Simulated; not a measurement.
# C4H10SSi: results and run times by method

C4H10SSi (SMILES [SiH3]C1(S)CCC1) has 16 atoms, and is taken here as neutral and with spin multiplicity 1. A run at the CCSD(T)/def2-SVP level (142 basis functions) needed 29 s, on 2 threads of an Intel Xeon at 2.7 GHz. Every run below took under a minute.

Neighbour distances include: C–S 1.81 Å, Si–C 1.90 Å, C–C 1.54 to 1.55 Å, S–H 1.35 Å. Single points, computed with an electronic-structure code. Each one ran with 2 threads of an Intel Xeon at 2.7 GHz.
- MP2 (def2-TZVPP, 348 functions; 14 frozen orbitals): 17 s; energy −844.78826 hartree, correlation energy −0.99295 hartree
- CCSD(T) (def2-SVP, 142 functions; 14 frozen orbitals): 29 s; energy −844.29383 hartree, correlation energy −0.90736 hartree

No cost ratio is given, since the runs differ in settings.

Another geometry was used too. Neighbour distances include: C–S 1.83 Å, Si–C 1.91 Å, C–C 1.53 to 1.54 Å, S–H 1.34 Å. Single point, computed with an electronic-structure code. Settings: def2-SVP (142 functions); no search from other starts. r²SCAN-D4 took 2.9 s on 2 threads of an Intel Xeon at 2.7 GHz. Result: energy −845.60653 hartree, HOMO–LUMO gap 5.51 eV.

The CCSD(T)/def2-SVP run was launched with `dft run input.yaml --threads 2 --pin off --max-ram 5220MiB --events-out events.jsonl --progress --plain --runs-dir runs`.

Each time is the wall time of a single run on a shared host, where other jobs can slow it. The program was a development build of December 2026, and later builds may differ in speed. Unless noted, its times include a search for a lower state from other starts. The results hold for the settings shown, and need not be converged.
